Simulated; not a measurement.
# Timings for ClF: PBE, HSE06 and more

The system is a crystal of composition ClF. A run at the HSE06 level (8 atoms, 4×4×4 k mesh) took 4.8 min, on 4 threads of an Intel Xeon at 2.5 GHz (Skylake/Cascade Lake).

Cell: 8 atoms, space group P2_1/c, edges of 6.145, 3.766 and 6.324 Å, angles of 90°, 104.6° and 90°, 17.70 Å³ per atom. Single points with forces, stress and bands on a path, run with an electronic-structure code. Settings: no spin polarisation. Hardware for each run: 4 threads of an Intel Xeon at 2.5 GHz (Skylake/Cascade Lake).

| Method | Basis | k mesh | Gap (eV) | Pressure (GPa) | Largest force (eV/Å) | Wall time | Notes |
| --- | --- | --- | --- | --- | --- | --- | --- |
| PBE | PAW, 420 eV | 4×8×4 | 1.99 | 3.3 | 0.539 | 14 s | also fields on a grid |
| r²SCAN | PAW, 500 eV | 4×8×4 | 2.41 | 0.9 | 0.043 | 19 s |  |
| HSE06 | PAW, 420 eV | 4×4×4 | 3.80 | 0.7 | 0.836 | 4.8 min |  |
| PBE0 | PAW, 420 eV | 4×4×4 | 4.58 | 0.7 | 0.858 | 4.8 min |  |

No ratio to PBE is drawn for r²SCAN, HSE06 or PBE0, since the runs differ in settings.

Starting cell: 8 atoms, space group P2_1/c, edges of 6.246, 3.793 and 6.492 Å, angles of 90°, 104.7° and 90°, 18.60 Å³ per atom. Relaxations of cell and atoms, computed with an electronic-structure code. Settings: no spin polarisation.

| Method | Basis | k mesh | Relaxed volume (Å³/atom) | Gap (eV) | Wall time | Hardware |
| --- | --- | --- | --- | --- | --- | --- |
| PBE-D3(BJ) | PAW, 420 eV | 4×6×4 | 20.19 | 2.02 | 94 s | 4 threads, Intel Xeon at 2.5 GHz (Skylake/Cascade Lake) |
| r²SCAN | PAW, 500 eV | 6×8×6 | 19.35 | 2.56 | 12 min | 1 thread, Arm Neoverse V2 |

No cost ratio is given, since the runs differ in hardware and settings.

The HSE06 run was launched with `dft run input.yaml --threads 4 --pin off --max-ram 5529MiB --backend cpu --events-out ev --progress --plain --runs-dir out`.

Times are wall-clock times, each measured once on a shared host, where other jobs can slow it. The times of the program are those of a development build of December 2026. Gaps are read on the k mesh, which can miss the band edges. The results hold for the settings shown, and need not be converged.
